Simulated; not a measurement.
# What PBEsol and HSE06 cost for Rb6Br6

The system is a slab of composition Rb6Br6. A run at the HSE06 level (12 atoms, 4×4×1 k mesh) needed 8.2 s, on one NVIDIA GB200 GPU and 8 threads of an Arm Neoverse V2. Every run below took under ten seconds.

Cell: 12 atoms, edges of 4.844, 4.844 and 30.125 Å, angles of 90°. Single point with forces, populations and analysis of states, computed with an electronic-structure code. Settings: plane waves to 420 eV with PAW; a 4×4×1 k mesh; no spin polarisation. HSE06 took 8.2 s on one NVIDIA GB200 GPU and 8 threads of an Arm Neoverse V2. Result: gap 5.44 eV, largest force 0.062 eV/Å.

Starting cell: 12 atoms, edges of 4.844, 4.844 and 30.125 Å, angles of 90°. Its atoms' positions may differ from those above. Relaxation of the atoms, computed with an electronic-structure code. Further output: populations. Settings: plane waves to 420 eV with PAW; a 6×6×1 k mesh; no spin polarisation. PBEsol took 3.7 s on one NVIDIA GB200 GPU and 8 threads of an Arm Neoverse V2. Result: gap 4.22 eV.

The HSE06 run was launched with `dft run in.yaml --threads 8 --pin off --max-ram 118750MiB --runs-dir r --events-out ev --progress --plain --backend cuda --devices 0, --max-vram 170GiB`.

Each time is the wall time of a single run on a shared host, where other jobs can slow it. Other jobs may have used the GPU too. The times of the program are those of a development build of December 2026. Gaps lie between the cell's highest filled and lowest empty level on the k mesh. The results hold for the settings shown, and need not be converged.
